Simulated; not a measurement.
# How long does CCSD(T) take for CH4Cl2GeS?

CH4Cl2GeS (SMILES [SH][GeH2][CH](Cl)Cl) has 9 atoms, and is taken here as neutral and with spin multiplicity 1. A run at the CCSD(T)/def2-TZVPP level (261 basis functions) took 5.6 min, on 4 threads of an Arm Neoverse V1. Every run below took under ten minutes.

Neighbour distances include: Ge–S 2.21 Å, Ge–C 1.99 Å, C–Cl 1.77 Å, Ge–H 1.53 to 1.54 Å. Single points, computed with an electronic-structure code. Hardware for each run: 4 threads of an Arm Neoverse V1.

| Method | Basis | Energy (hartree) | Correlation energy (hartree) | HOMO–LUMO gap (eV) | Dipole (D) | Wall time | Notes |
| --- | --- | --- | --- | --- | --- | --- | --- |
| PBE-D4 | def2-TZVPP (261 functions) | −3435.27572 | – | 4.82 | 1.81 | 3.7 s | also forces |
| r²SCAN-D4 | def2-TZVPP (261 functions) | −3436.06398 | – | 5.31 | 1.95 | 8.0 s | also forces |
| PBE0-D4 | def2-TZVPP (261 functions) | −3435.44029 | – | 7.07 | – | 6.0 s |  |
| ωB97M-V | def2-TZVPP (261 functions) | −3435.97591 | – | 11.24 | 1.96 | 21 s | also forces |
| ωB97X-V | def2-TZVPP (261 functions) | −3435.78551 | – | 11.61 | – | 14 s |  |
| B2PLYP | def2-TZVPP (261 functions) | −3435.38652 | – | – | – | 9.5 s | 25 frozen orbitals |
| MP2 | def2-QZVPP (476 functions) | −3433.55710 | −1.31822 | – | – | 35 s | 25 frozen orbitals |
| CCSD(T) | def2-TZVPP (261 functions) | −3433.24989 | −1.09129 | – | – | 5.6 min | 25 frozen orbitals |

With matching settings and hardware, r²SCAN-D4/def2-TZVPP took about 2.2 times as long as PBE-D4/def2-TZVPP, and ωB97M-V/def2-TZVPP about 5.6 times. No ratio to PBE-D4/def2-TZVPP is drawn for the other higher levels, since the runs differ in settings.

The CCSD(T)/def2-TZVPP run was launched with `dft run in.yaml --threads 4 --pin off --events-out ev --progress --plain --max-ram 10444MiB`.

Each time is the wall time of a single run on a host shared with other jobs, which makes it rough. The program was a development build of December 2026, and later builds may differ in speed. Unless noted, its times include a search for a lower state from other starts. Results belong to these settings; their convergence is not shown here.
